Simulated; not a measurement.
# Timings for CoNiO2: PBE and r²SCAN

The system is a periodic cell of composition CoNiO2. A run at the r²SCAN level (128 atoms, 1×1×1 k mesh) took 3.0 min, on one NVIDIA GB300 GPU and 8 threads of an Arm Neoverse V2.

Cell: 128 atoms, space group P1, edges of 11.688 Å, angles of 60°, 8.82 Å³ per atom. Single points with forces, populations and analysis of states, run with an electronic-structure code. Settings: a 1×1×1 k mesh; spin-polarised. Each run used one NVIDIA GB300 GPU and 8 threads of an Arm Neoverse V2.
- PBE (plane waves to 420 eV with PAW): 42 s; gap 0.08 eV, largest force 0.157 eV/Å, net moment 4.00 μB
- r²SCAN (plane waves to 500 eV with PAW): 3.0 min; gap 0.58 eV, net moment 4.00 μB

No cost ratio is given, since the runs differ in settings.

The r²SCAN run was launched with `dft run in.yaml --threads 8 --pin off --max-ram 118750MiB --runs-dir r --events-out ev --progress --plain --backend cuda --devices 0,`.

Each time is the wall time of a single run on a host shared with other jobs, which makes it rough. Other jobs may have used the GPU too. The program was a development build of December 2026, and later builds may differ in speed. With spin, its times can include a search for a lower state. Gaps are read on the k mesh, which can miss the band edges. The results hold for the settings shown, and need not be converged.
